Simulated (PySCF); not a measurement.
# Timings for C2H14N2Si4: WP04 and PBE0

C2H14N2Si4 (SMILES [SiH3]N([SiH3])[SiH]1CC[SiH2]N1) has 22 atoms, and is taken here as neutral and with spin multiplicity 1. An NMR calculation at the PBE0/pcSseg-1 level (234 basis functions) needed 37 s in PySCF, on 1 thread of an Intel Xeon 6975P-C (Granite Rapids).

Neighbour distances include: Si–N 1.74 to 1.76 Å, Si–C 1.89 Å, C–C 1.54 Å, Si–H 1.49 to 1.50 Å. NMR calculations, run with PySCF 2.14.0 (with in-house routines). Settings: pcSseg-1 (234 functions); density fitting. Hardware for each run: 1 thread of an Intel Xeon 6975P-C (Granite Rapids).
- PBE0 (continuum solvent, benzene): 37 s; mean C shielding 176.4 ppm, mean H shielding 27.88 ppm, HOMO–LUMO gap 7.43 eV
- WP04: 36 s; mean C shielding 162.5 ppm, mean H shielding 28.72 ppm, HOMO–LUMO gap 7.03 eV

No cost ratio is given, since the runs differ in settings.

Each time is the wall time of a single run on a shared host, where other jobs can slow it. The results hold for the settings shown, and need not be converged.
